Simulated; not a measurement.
HgAl2Te4 at 2 levels of theory: results, times and hardware

The system is a crystal of composition HgAl2Te4. A relaxation of cell and atoms at the r²SCAN+rVV10 level (7 atoms, 6×6×6 k mesh) took 2.2 min, on 4 threads of an AMD EPYC 7R43 (Zen 3). Every run below took under five minutes.

Starting cell: 7 atoms, space group R-3m, edges of 12.915 Å, angles of 18.2°, 26.12 Å³ per atom. Relaxation of cell and atoms, computed with an electronic-structure code. Settings: plane waves to 500 eV with PAW; a 6×6×6 k mesh; no spin polarisation. r²SCAN+rVV10 took 2.2 min on 4 threads of an AMD EPYC 7R43 (Zen 3). Result: relaxed volume 26.89 Å³/atom, no gap.

Starting cell: 7 atoms, space group P1, edges of 12.815, 12.892 and 12.836 Å, angles of 18.6°, 18.5° and 18.5°, 26.70 Å³ per atom. Relaxation of cell and atoms, computed with an electronic-structure code. Further output: fields on a grid. Settings: plane waves to 420 eV with PAW; a 6×6×6 k mesh; no spin polarisation. PBEsol took 3.7 min on 4 threads of an Arm Neoverse V1. Result: relaxed volume 26.19 Å³/atom, no gap.

The r²SCAN+rVV10 run was launched with:
    dft run input.yaml --threads 4 --pin off --max-ram 4608MiB --backend cpu --events-out ev --progress --plain --runs-dir out

Each time is the wall time of a single run on a shared host, where other jobs can slow it. The program was a development build of December 2026, and later builds may differ in speed. Results belong to these settings; their convergence is not shown here.
